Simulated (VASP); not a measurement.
# Timings for Rh3B: PBE and r²SCAN

The system is a crystal of composition Rh3B. A run at the r²SCAN level (4 atoms, 9×9×9 k mesh) needed 1.8 min in VASP, with 1 MPI rank on an AMD EPYC 9R14 (Zen 4).

Starting cell: 4 atoms, space group Pm-3m, edges of 3.687 Å, angles of 90°, 12.53 Å³ per atom. Relaxation of cell and atoms, computed with VASP 6.6.1. Settings: plane waves to 600 eV with PAW (B, Rh_pv); a 12×12×12 k mesh; no spin polarisation. PBE took 3.0 min with 1 MPI rank on an AMD EPYC 7R13 (Zen 3). Result: relaxed volume 12.51 Å³/atom, no gap.

Another cell: 4 atoms, space group Pm-3m, edges of 3.584 Å, angles of 90°, 11.50 Å³ per atom. Single point with fields on a grid, computed with VASP 6.6.1. Settings: plane waves to 550 eV with PAW (B, Rh_pv); a 9×9×9 k mesh; no spin polarisation. r²SCAN took 1.8 min with 1 MPI rank on an AMD EPYC 9R14 (Zen 4). Result: no gap, pressure 21.5 GPa.

The time of r²SCAN includes a first step with PBE, which took 22 s.

Each step of the r²SCAN run was launched with `mpirun -np 1 vasp_std > vasp.out`.

Each time is the wall time of a single run on a host shared with other jobs, which makes it rough. The results hold for the settings shown, and need not be converged.
